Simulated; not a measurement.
# How long does HSE06 take for Cd15Te16?

The system is a supercell of composition Cd15Te16. A run at the HSE06 level (31 atoms, 1×1×1 shifted k mesh) took 69 s, on one NVIDIA H100 GPU and 2 threads of an AMD EPYC 7R13 (Zen 3), building on an earlier run.

Cell: 31 atoms, edges of 11.356 Å, angles of 109.5°, 36.36 Å³ per atom. Single points with forces, run with an electronic-structure code. Settings: a 1×1×1 shifted k mesh; spin-polarised; total moment held. Each one ran with one NVIDIA H100 GPU and 2 threads of an AMD EPYC 7R13 (Zen 3).

| Method | Basis | Gap (eV) | Largest force (eV/Å) | Net moment (μB) | Wall time | Notes |
| --- | --- | --- | --- | --- | --- | --- |
| LDA | PAW (an earlier set), 420 eV | 0.02 | 0.305 | 2.00 | 8.1 s |  |
| PBE | PAW (an earlier set), 550 eV | 0.03 | 0.038 | 2.00 | 6.3 s |  |
| r²SCAN | PAW (an earlier set), 500 eV | 0.07 | 0.117 | 2.00 | 14 s |  |
| HSE06 | PAW (an earlier set), 420 eV | – | 0.125 | – | 69 s | started from an earlier run; also populations, field gradients and analysis of states |

No ratio to PBE is drawn for r²SCAN or HSE06, since the runs differ in settings. At one k point in this cell, the results of HSE06 may be off.

Each time is the wall time of a single run on a host shared with other jobs, which makes it rough. Other jobs may have used the GPU too. The program was a development build of December 2026, and later builds may differ in speed. With spin, its times can include a search for a lower state. Gaps lie between the cell's highest filled and lowest empty level on the k mesh. The results hold for the settings shown, and need not be converged.
